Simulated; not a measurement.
C4H7BrOS at 3 levels of theory: results, times and hardware

C4H7BrOS (SMILES OCCC(=S)CBr) has 14 atoms, and is taken here as neutral and with spin multiplicity 1. A run at the CCSD(T)/def2-SVP level (155 basis functions) needed 57 s, on 4 threads of an Arm Neoverse V1. Every run below took under a minute.

Neighbour distances include: C–Br 1.99 Å, C–S 1.64 Å, C–O 1.41 Å, C–C 1.50 to 1.54 Å. Single points, computed with an electronic-structure code. Each run used 4 threads of an Arm Neoverse V1.

Method   Basis                       Energy (hartree)  Correlation energy (hartree)  Wall time  Notes
MP2      def2-TZVPP (343 functions)  −3201.79098       −1.36290                      15 s       19 frozen orbitals
CCSD(T)  def2-SVP (155 functions)    −3200.90604       −1.19582                      57 s       19 frozen orbitals

No cost ratio is given, since the runs differ in settings.

Another geometry was used too. Neighbour distances include: C–Br 1.96 Å, C–S 1.62 Å, C–O 1.40 Å, C–C 1.49 to 1.54 Å. Single point, run with an electronic-structure code. Settings: def2-SVP (155 functions); no search from other starts. r²SCAN-D4 took 2.5 s on 4 threads of an Arm Neoverse V1. Result: energy −3203.41192 hartree.

The CCSD(T)/def2-SVP run was launched with:
    dft run input.yaml --threads 4 --pin off --max-ram 7830MiB --events-out events.jsonl --progress --plain --runs-dir runs

Times are wall-clock times, each measured once on a shared host, where other jobs can slow it. The times of the program are those of a development build of December 2026. Unless noted, its times include a search for a lower state from other starts. Results belong to these settings; their convergence is not shown here.
